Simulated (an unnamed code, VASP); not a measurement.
# The cost of calculations on NaRu2

The system is a crystal of composition NaRu2. A run at the r²SCAN level (6 atoms, 8×8×8 k mesh) finished in 6.5 min in VASP, with 1 MPI rank on an Intel Xeon Platinum 8488C (Sapphire Rapids).

Starting cell: 6 atoms, space group Fd-3m, edges of 5.220 Å, angles of 60°, 16.77 Å³ per atom. Relaxation of cell and atoms, run with the unnamed code. Settings: plane waves to 420 eV with PAW; a 10×10×10 k mesh; no spin polarisation; PBE. Result: relaxed volume 16.85 Å³/atom, no gap.

Another cell: 6 atoms, space group Fd-3m, edges of 5.055 Å, angles of 60°, 15.22 Å³ per atom. Single point with fields on a grid, computed with VASP 6.6.1. Settings: plane waves to 520 eV with PAW (Na_pv, Ru_pv); an 8×8×8 k mesh; no spin polarisation. r²SCAN took 6.5 min with 1 MPI rank on an Intel Xeon Platinum 8488C (Sapphire Rapids). Result: no gap, pressure 13.9 GPa.

The time of r²SCAN includes a first step with PBE, which took 84 s.

Each step of the r²SCAN run was launched with `mpirun -np 1 vasp_std > vasp.out`.

Each time is the wall time of a single run on a host shared with other jobs, which makes it rough. The results hold for the settings shown, and need not be converged.
